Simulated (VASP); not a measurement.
The cost of calculations on BiP3S2

The system is a crystal of composition BiP3S2. A run at the r²SCAN level (6 atoms, 6×8×4 k mesh) finished in 13 min in VASP, with 1 MPI rank on an Intel Xeon.

Cell: 6 atoms, space group Pm, edges of 4.990, 3.681 and 9.389 Å, angles of 90°, 91.4° and 90°, 28.73 Å³ per atom. Single points with forces and stress, computed with VASP 6.6.1. Settings: no spin polarisation.

Method  Basis                     k mesh  Gap (eV)  Pressure (GPa)  Largest force (eV/Å)  Wall time  Hardware
PBE     PAW (Bi_d, P, S), 500 eV  8×8×4   none      −0.2            0.078                 9.7 min    1 MPI rank, Intel Xeon (Emerald Rapids)
r²SCAN  PAW (Bi_d, P, S), 550 eV  6×8×4   0.01      −1.5            0.323                 13 min     1 MPI rank, Intel Xeon

No cost ratio is given, since the runs differ in hardware and settings. The time of r²SCAN includes a first step with PBE, which took 4.3 min.

Each step of the r²SCAN run was launched with:
    mpirun -np 1 vasp_std > vasp.out

Times are wall-clock times, each measured once on a shared host, where other jobs can slow it. Gaps are read on the k mesh, which can miss the band edges. Results belong to these settings; their convergence is not shown here.
